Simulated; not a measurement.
# What PBE and CCSD(T) cost for N2H4

N2H4 has 6 atoms, and is taken here with a charge of −1 and with spin multiplicity 2. A run at the CCSD(T)/def2-TZVPP level (118 basis functions) took 15 s, on 1 thread of an Arm Neoverse V2. Every run below took under a minute.

Neighbour distances: N–N 1.45 Å, N–H 1.04 to 1.09 Å. Single points, run with an electronic-structure code. Settings: def2-TZVPP (118 functions); unrestricted. Each one ran with 1 thread of an Arm Neoverse V2.

| Method | Energy (hartree) | Correlation energy (hartree) | Wall time | Notes |
| --- | --- | --- | --- | --- |
| PBE | −111.70092 | – | 3.9 s |  |
| SVWN5 | −110.92183 | – | 2.1 s |  |
| r²SCAN | −111.76455 | – | 8.7 s |  |
| HF | −111.10199 | – | 1.0 s |  |
| B3LYP | −111.83578 | – | 2.3 s |  |
| PBE0-D4 | −111.69967 | – | 2.2 s |  |
| ωB97M-V | −111.76853 | – | 9.3 s |  |
| MP2 | −111.57041 | −0.46842 | 2.9 s | 2 frozen orbitals |
| CCSD(T) | −111.60601 | −0.50402 | 15 s | 2 frozen orbitals |

No ratio to PBE is drawn for the higher levels, because of different settings or searches for a lower state. MP2 gives 93 % of the correlation energy of CCSD(T).

The CCSD(T) run was launched with `dft run job.yaml --threads 1 --pin off --max-ram 3480MiB --events-out events.jsonl --progress --plain --runs-dir runs`.

Each time is the wall time of a single run on a shared host, where other jobs can slow it. The times of the program are those of a development build of December 2026. Unless noted, its times include a search for a lower state from other starts. The results hold for the settings shown, and need not be converged.
